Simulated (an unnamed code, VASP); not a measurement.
# The cost of calculations on K5TaNb4O15

The system is an interface cell of composition K5TaNb4O15. A run at the HSE06 level (25 atoms, 4×4×1 k mesh) needed 72 s in the unnamed code, on 7 threads of an Arm Neoverse V2.

Cell: 25 atoms, edges of 3.985, 3.985 and 19.934 Å, angles of 90°. Single points with forces, populations and analysis of states, run with the unnamed code. Settings: a 4×4×1 k mesh; no spin polarisation. Each one ran with 7 threads of an Arm Neoverse V2.
- r²SCAN (plane waves to 500 eV with PAW): 6.4 s; gap 1.96 eV, largest force 0.053 eV/Å
- HSE06 (plane waves to 420 eV with PAW): 72 s; gap 2.85 eV, largest force 0.117 eV/Å

No ratio is drawn from the two times, since the runs differ in settings.

The cell is the same as above. Single points with forces, stress and fields on a grid, run with VASP 6.6.1. Settings: no spin polarisation. Each run used 1 MPI rank on an AMD EPYC (Zen 5).
- PBEsol (plane waves to 520 eV with PAW (K_sv, Nb_sv, O, Ta_pv); 5×5×1 mesh): gap 1.63 eV, largest force 0.088 eV/Å
- r²SCAN (plane waves to 580 eV with PAW (K_sv, Nb_sv, O, Ta_pv); 4×4×1 mesh): gap 1.94 eV, largest force 0.039 eV/Å

The HSE06 run was launched with `dft run in.yaml --threads 7 --pin off --max-ram 13300MiB --runs-dir r --events-out ev --progress --plain`.

Each time is the wall time of a single run on a host shared with other jobs, which makes it rough. The times of the unnamed code are those of a development build of December 2026. Gaps lie between the cell's highest filled and lowest empty level on the k mesh. Results belong to these settings; their convergence is not shown here.
